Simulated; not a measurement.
# How long does PBE0 take for Sn5S5?

Sn5S5 has 10 atoms, and is taken here with a charge of +1 and with spin multiplicity 2. A run at the PBE0-D4/def2-SVP level (220 basis functions) needed 36 s, on 4 threads of an Arm Neoverse V2.

Neighbour distances: Sn–S 2.39 to 2.63 Å. Single points, computed with an electronic-structure code. Settings: def2-SVP (220 functions); unrestricted; no search from other starts; core potential. Hardware for each run: 4 threads of an Arm Neoverse V2.

| Method | Energy (hartree) | Wall time | Notes |
| --- | --- | --- | --- |
| BLYP-D4 | −3061.86631 | 13 s | started from an earlier run |
| PBE-D4 | −3061.24298 | 16 s | started from an earlier run |
| PBE0-D4 | −3061.41007 | 36 s |  |

No ratio to PBE-D4 is drawn for PBE0-D4, since the runs differ in settings.

The PBE0-D4 run was launched with `dft run in.yaml --threads 4 --pin off --events-out ev --progress --plain --max-ram 6963MiB`.

Each time is the wall time of a single run on a shared host, where other jobs can slow it. The program was a development build of December 2026, and later builds may differ in speed. The results hold for the settings shown, and need not be converged.
